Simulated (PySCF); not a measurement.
# The cost of calculations on HoH2O

HoH2O has 4 atoms, and is taken here with a charge of +3 and with spin multiplicity 1. A run at the B3LYP level (57 basis functions) finished in 1.2 s in PySCF, on 2 threads of an Arm Neoverse V2, building on an earlier run. Every run below took under ten seconds.

Neighbour distances: Ho–O 2.17 Å, O–H 1.02 Å. Single points with forces, run with PySCF 2.14.0. Settings: Ho lcecp-1-SVP with ECP56, O def2-SVP, H def2-SVP (57 functions); density fitting; 10 f electrons in the core, outside the multiplicity; started from an earlier run. Each one ran with 2 threads of an Arm Neoverse V2.

| Method | Energy (hartree) | HOMO–LUMO gap (eV) | Wall time |
| --- | --- | --- | --- |
| M06-L | −112.68649 | 5.60 | 1.9 s |
| B3LYP | −112.68398 | 6.82 | 1.2 s |
| PBE0 | −112.58495 | 7.52 | 1.2 s |
| TPSSh | −112.67165 | 6.14 | 1.6 s |

No ratio to M06-L is drawn for B3LYP, PBE0 or TPSSh, because of a start from an earlier run.

The B3LYP run was launched with `OMP_NUM_THREADS=2 python run.py`.

Times are wall-clock times, each measured once on a shared host, where other jobs can slow it. The results hold for the settings shown, and need not be converged.
